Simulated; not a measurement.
How long does PBE0 take for CH3CuN2?

CH3CuN2 has 7 atoms, and is taken here with a charge of +1 and with spin multiplicity 2. A run at the PBE0-D4/def2-TZVP level (156 basis functions) finished in 7.5 s, on 4 threads of an Arm Neoverse V2, building on an earlier run. Every run below took under a minute.

Neighbour distances: Cu–N 1.94 Å, Cu–C 1.82 Å, C–N 1.17 Å, N–H 1.02 Å. Single points, run with an electronic-structure code. Settings: def2-TZVP (156 functions); unrestricted; no search from other starts; started from an earlier run. Each one ran with 4 threads of an Arm Neoverse V2.

Method     Energy (hartree)  Wall time
PBE-D4     −1789.28404       2.5 s
r²SCAN-D4  −1789.60479       12 s
PBE0-D4    −1789.27256       7.5 s

No ratio to PBE-D4 is drawn for r²SCAN-D4 or PBE0-D4, because of a start from an earlier run.

The PBE0-D4 run was launched with:
    dft run in.yaml --threads 4 --pin off --events-out ev --progress --plain --max-ram 3916MiB

Times are wall-clock times, each measured once on a host shared with other jobs, which makes it rough. The times of the program are those of a development build of December 2026. The results hold for the settings shown, and need not be converged.
